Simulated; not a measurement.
# C5H5ClFN: results and run times by method

C5H5ClFN (SMILES FCc1[nH]ccc1Cl) has 13 atoms, and is taken here as neutral and with spin multiplicity 1. A run at the CCSD(T)/def2-SVP level (141 basis functions) finished in 35 s, on 4 threads of an Arm Neoverse V1. Every run below took under a minute.

Neighbour distances include: C–Cl 1.73 Å, C–F 1.39 Å, C–N 1.37 to 1.38 Å, C–C 1.38 to 1.48 Å. Single points, computed with an electronic-structure code. Each run used 4 threads of an Arm Neoverse V1.
- MP2 (def2-TZVPP, 329 functions; 12 frozen orbitals): 11 s; energy −807.20246 hartree, correlation energy −1.44245 hartree
- CCSD(T) (def2-SVP, 141 functions; 12 frozen orbitals): 35 s; energy −806.43292 hartree, correlation energy −1.22925 hartree

No ratio is drawn from the two times, since the runs differ in settings.

Another geometry was used too. Neighbour distances include: C–Cl 1.72 Å, C–F 1.37 Å, C–N 1.36 Å, C–C 1.37 to 1.49 Å. Single point, run with an electronic-structure code. Settings: def2-SVP (141 functions); no search from other starts. r²SCAN-D4 took 2.1 s on 4 threads of an Arm Neoverse V1. Result: energy −807.70334 hartree.

The CCSD(T)/def2-SVP run was launched with `dft run input.yaml --threads 4 --pin off --max-ram 7830MiB --events-out events.jsonl --progress --plain --runs-dir runs`.

Each time is the wall time of a single run on a shared host, where other jobs can slow it. The program was a development build of December 2026, and later builds may differ in speed. Unless noted, its times include a search for a lower state from other starts. The results hold for the settings shown, and need not be converged.
